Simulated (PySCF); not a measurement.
# C3H7NOSi at 2 levels of theory: results, times and hardware

C3H7NOSi (SMILES C[SiH](C)N=C=O) has 13 atoms, and is taken here as neutral and with spin multiplicity 1. An NMR calculation at the B3LYP/pcSseg-1 level (144 basis functions) needed 11 s in PySCF, on 1 thread of an Arm Neoverse V2. Every run below took under a minute.

Neighbour distances include: Si–N 1.73 Å, Si–C 1.87 Å, C–O 1.17 Å, C–N 1.20 Å. NMR calculations, run with PySCF 2.14.0 (with in-house routines). Settings: pcSseg-1 (144 functions); density fitting. Hardware for each run: 1 thread of an Arm Neoverse V2.

| Method | Mean C shielding (ppm) | Mean H shielding (ppm) | HOMO–LUMO gap (eV) | Wall time | Notes |
| --- | --- | --- | --- | --- | --- |
| B3LYP | 137.1 | 30.46 | 8.76 | 11 s |  |
| PBE0 | 141.9 | 30.32 | 9.27 | 18 s | also field gradients and fields on a grid |

No ratio is drawn from the two times, since the runs differ in settings.

Times are wall-clock times, each measured once on a shared host, where other jobs can slow it. The results hold for the settings shown, and need not be converged.
